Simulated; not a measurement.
How long does r²SCAN take for C2HInLiO?

C2HInLiO has 6 atoms, and is taken here as neutral and with spin multiplicity 2. A run at the r²SCAN-D4/def2-SVP level (82 basis functions) needed 15 s, on 1 thread of an Intel Xeon at 2.5 GHz (Skylake/Cascade Lake).

Neighbour distances include: In–O 2.28 Å, In–C 2.44 Å, Li–In 3.16 Å, C–C 1.21 Å. Single points, computed with an electronic-structure code. Settings: unrestricted. Hardware for each run: 1 thread of an Intel Xeon at 2.5 GHz (Skylake/Cascade Lake).

Method     Basis                    Energy (hartree)  Wall time  Notes
r²SCAN-D4  def2-SVP (82 functions)  −349.48603        15 s       no search from other starts; core potential
HF         STO-3G (48 functions)    −5839.35182       35 s

No ratio is drawn from the two times, since the runs differ in settings. A busy host probably lengthened the runs of r²SCAN-D4/def2-SVP and HF/STO-3G.

The r²SCAN-D4/def2-SVP run was launched with:
    dft run input.yaml --threads 1 --pin off --max-ram 2610MiB --events-out events.jsonl --progress --plain --runs-dir runs

Times are wall-clock times, each measured once on a host shared with other jobs, which makes it rough. The times of the program are those of a development build of December 2026. Unless noted, its times include a search for a lower state from other starts. Results belong to these settings; their convergence is not shown here.
